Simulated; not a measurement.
# What PBE and HSE06 cost for Cs3LiCl4

The system is a crystal of composition Cs3LiCl4. A run at the HSE06 level (8 atoms, 2×4×4 k mesh) needed 3.3 min, on 4 threads of an Arm Neoverse V2.

Cell: 8 atoms, space group Amm2, edges of 10.137, 6.762 and 6.762 Å, angles of 36.9°, 90° and 90°, 34.82 Å³ per atom. Single points with forces, stress and bands on a path, computed with an electronic-structure code. Settings: no spin polarisation. Each one ran with 4 threads of an Arm Neoverse V2.
- PBE (plane waves to 420 eV with PAW; 4×6×6 mesh): 23 s; gap 4.83 eV, pressure 0.6 GPa, largest force 0.044 eV/Å
- r²SCAN (plane waves to 500 eV with PAW; 4×6×6 mesh): 25 s; gap 5.40 eV, pressure 0.0 GPa, largest force 0.003 eV/Å
- HSE06 (plane waves to 420 eV with PAW; 2×4×4 mesh): 3.3 min; gap 6.08 eV, pressure 0.3 GPa, largest force 0.032 eV/Å
- PBE0 (plane waves to 420 eV with PAW; 2×4×4 mesh; also fields on a grid): 3.4 min; gap 6.82 eV, pressure 0.2 GPa, largest force 0.027 eV/Å

No ratio to PBE is drawn for r²SCAN, HSE06 or PBE0, since the runs differ in settings.

Starting cell: 8 atoms, space group Amm2, edges of 10.134, 6.891 and 6.891 Å, angles of 36.9°, 90° and 90°, 36.10 Å³ per atom. Relaxations of cell and atoms, computed with an electronic-structure code. Settings: a 4×6×6 k mesh; no spin polarisation.
- PBE (plane waves to 420 eV with PAW): 3.1 min on 1 thread of an Arm Neoverse V1; relaxed volume 36.15 Å³/atom, gap 4.75 eV
- r²SCAN (plane waves to 500 eV with PAW): 10 min on 1 thread of an Arm Neoverse V2; relaxed volume 34.82 Å³/atom, gap 5.40 eV

No cost ratio is given, since the runs differ in hardware and settings.

The HSE06 run was launched with `dft run input.yaml --threads 4 --pin off --max-ram 5529MiB --backend cpu --events-out ev --progress --plain --runs-dir out`.

Each time is the wall time of a single run on a shared host, where other jobs can slow it. The times of the program are those of a development build of December 2026. Gaps are read on the k mesh, which can miss the band edges. Results belong to these settings; their convergence is not shown here.
